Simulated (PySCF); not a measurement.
# Timings for BHBrF: M06-L, PBE0 and more

BHBrF has 4 atoms, and is taken here with a charge of +1 and with spin multiplicity 2. A run at the PBE0-D3(BJ)/def2-TZVP level (116 basis functions) finished in 5.4 s in PySCF, on 1 thread of an AMD EPYC 9R14 (Zen 4). Every run below took under a minute.

Neighbour distances: B–Br 1.90 Å, B–F 1.31 Å, B–H 1.20 Å. Single points, computed with PySCF 2.14.0 (with in-house routines). Settings: unrestricted; density fitting. Each run used 1 thread of an AMD EPYC 9R14 (Zen 4).

| Method | Basis | Energy (hartree) | Wall time |
| --- | --- | --- | --- |
| M06-L | aug-cc-pVDZ (91 functions) | −2698.98761 | 13 s |
| M06 | def2-TZVP (116 functions) | −2699.03313 | 12 s |
| PBE0-D3(BJ) | def2-TZVP (116 functions) | −2698.73938 | 5.4 s |

No ratio to M06-L/aug-cc-pVDZ is drawn for M06/def2-TZVP or PBE0-D3(BJ)/def2-TZVP, since the runs differ in settings.

Each time is the wall time of a single run on a shared host, where other jobs can slow it. The results hold for the settings shown, and need not be converged.
